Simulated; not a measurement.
# How long does r²SCAN take for SiPNH5O?

SiPNH5O (SMILES [NH]PO[SiH3]) has 9 atoms, and is taken here as neutral and with spin multiplicity 2. A run at the r²SCAN-D4/def2-SVP level (89 basis functions) took 2.6 s, on 2 threads of an Arm Neoverse V1. Every run below took under ten seconds.

Neighbour distances include: P–O 1.65 Å, P–N 1.57 Å, Si–O 1.64 Å, P–H 1.41 Å. Single points, computed with an electronic-structure code. Settings: unrestricted. Each one ran with 2 threads of an Arm Neoverse V1.
- r²SCAN-D4 (def2-SVP, 89 functions; no search from other starts): 2.6 s; energy −763.38592 hartree
- HF (STO-3G, 33 functions): 0.20 s; energy −752.93715 hartree

No ratio is drawn from the two times, since the runs differ in settings.

The r²SCAN-D4/def2-SVP run was launched with `dft run input.yaml --threads 2 --pin off --max-ram 4350MiB --events-out events.jsonl --progress --plain --runs-dir runs`.

Times are wall-clock times, each measured once on a shared host, where other jobs can slow it. The program was a development build of December 2026, and later builds may differ in speed. Unless noted, its times include a search for a lower state from other starts. Results belong to these settings; their convergence is not shown here.
